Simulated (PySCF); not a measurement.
# The cost of calculations on NdH2S2

NdH2S2 has 5 atoms, and is taken here with a charge of +2 and with spin multiplicity 1. A run at the M06-L level (76 basis functions) took 32 s in PySCF, on 2 threads of an Intel Xeon at 2.5 GHz (Skylake/Cascade Lake), building on an earlier run.

Neighbour distances: Nd–S 2.41 Å, S–H 1.37 Å. Single points with forces, run with PySCF 2.14.0. Settings: Nd lcecp-2-SVP with ECP48, S def2-SVP, H def2-SVP (76 functions); density fitting; 2 f electrons in the core, outside the multiplicity; started from an earlier run. Hardware for each run: 2 threads of an Intel Xeon at 2.5 GHz (Skylake/Cascade Lake).

| Method | Energy (hartree) | HOMO–LUMO gap (eV) | Wall time |
| --- | --- | --- | --- |
| BLYP | −836.61486 | 2.64 | 26 s |
| M06-L | −836.65167 | 3.13 | 32 s |

No ratio is drawn from the two times, because of a start from an earlier run.

The M06-L run was launched with `OMP_NUM_THREADS=2 python run.py`.

Each time is the wall time of a single run on a host shared with other jobs, which makes it rough. The results hold for the settings shown, and need not be converged.
